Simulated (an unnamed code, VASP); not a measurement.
# The cost of calculations on BaCaS2

The system is a crystal of composition BaCaS2. A run at the G₀W₀@PBE level (4 atoms, 4×4×4 k mesh) needed 59 min in VASP, with 1 MPI rank on an AMD EPYC (Zen 3).

Cell: 4 atoms, space group P4/mmm, edges of 4.334, 4.334 and 6.119 Å, angles of 90°, 28.73 Å³ per atom. Single points, computed with VASP 6.6.1. Settings: no spin polarisation.

| Method | Basis | k mesh | Gap (eV) | Pressure (GPa) | Wall time | Hardware | Notes |
| --- | --- | --- | --- | --- | --- | --- | --- |
| PBE | PAW (Ba_sv, Ca_sv, S), 500 eV | 4×4×4 shifted | 2.20 | 0.7 | 32 s | 1 MPI rank, Intel Xeon (Emerald Rapids) | also forces and stress |
| r²SCAN | PAW (Ba_sv, Ca_sv, S), 550 eV | 4×4×4 | 2.53 | 0.6 | 97 s | 1 MPI rank, Intel Xeon (Emerald Rapids) | also forces, stress and fields on a grid |
| HSE06 | PAW (Ba_sv, Ca_sv, S), 400 eV | 4×4×4 | 3.12 | 0.3 | 34 min | 1 MPI rank, Intel Xeon | also forces and stress |
| G₀W₀@PBE | PAW (Ba_sv_GW, Ca_sv_GW, S_GW), 500 eV | 4×4×4 | 3.55 | – | 59 min | 1 MPI rank, AMD EPYC (Zen 3) | 202 bands; screening to 80 eV; PRECFOCK = Fast |
| G₀W₀@PBEsol | PAW (Ba_sv_GW, Ca_sv_GW, S_GW), 500 eV | 2×2×2 | 3.45 | – | 13 min | 1 MPI rank, AMD EPYC (Zen 5) | 317 bands; screening to 200 eV; PRECFOCK = Fast |
| G₀W₀@r²SCAN | PAW (Ba_sv_GW, Ca_sv_GW, S_GW), 500 eV | 4×4×2 | 3.77 | – | 20 min | 1 MPI rank, AMD EPYC (Zen 5) | 82 bands; screening to 100 eV; PRECFOCK = Fast |

No ratio to PBE is drawn for the higher levels, since the runs differ in hardware or settings. The 3.55 eV of G₀W₀@PBE is a quasiparticle gap; its starting point has 2.22 eV. The times of r²SCAN and HSE06 include a first step with PBE, which took 24 s and 15 s. Of the 20 min for G₀W₀@r²SCAN, the GW step itself took 5.3 min.

The cell is the same as above. Single points, computed with the unnamed code. Settings: no spin polarisation.

| Method | Basis | k mesh | Gap (eV) | Pressure (GPa) | Notes |
| --- | --- | --- | --- | --- | --- |
| PBE | PAW, 420 eV | 4×4×4 | 2.22 | 0.2 | also forces and stress |
| r²SCAN | PAW, 500 eV | 6×6×4 | 2.60 | 0.0 | also forces and stress |
| PBE0 | PAW, 420 eV | 4×4×4 | 3.90 | −0.3 | also forces, stress and bands on a path |
| G₀W₀@PBE | PAW, 420 eV | 4×4×2 | 3.72 | – | 794 empty bands; screening to 210 eV; contour deformation |

No ratio to PBE is drawn for r²SCAN, PBE0 or G₀W₀@PBE, since the runs differ in hardware and settings. From PBE to PBE0 the gap goes from 2.22 to 3.90 eV. The 3.72 eV of G₀W₀@PBE is a quasiparticle gap; its starting point has 2.22 eV.

Starting cell: 4 atoms, space group P4/mmm, edges of 4.339, 4.339 and 6.126 Å, angles of 90°, 28.84 Å³ per atom. Relaxation of cell and atoms, run with VASP 6.6.1. Settings: plane waves to 550 eV with PAW (Ba_sv, Ca_sv, S); a 6×6×4 k mesh; no spin polarisation. r²SCAN took 9.9 min with 1 MPI rank on an Intel Xeon. Result: relaxed volume 29.04 Å³/atom, gap 2.55 eV.

The time of r²SCAN includes a first relaxation with PBE, which took 1.8 min.

Each step of the G₀W₀@PBE (VASP) run was launched with `mpirun -np 1 vasp_std > vasp.out`.

Times are wall-clock times, each measured once on a host shared with other jobs, which makes it rough. Gaps are read on the k mesh, which can miss the band edges. The 2×2×2 mesh is coarse, and a denser one would cost more. The results hold for the settings shown, and need not be converged.
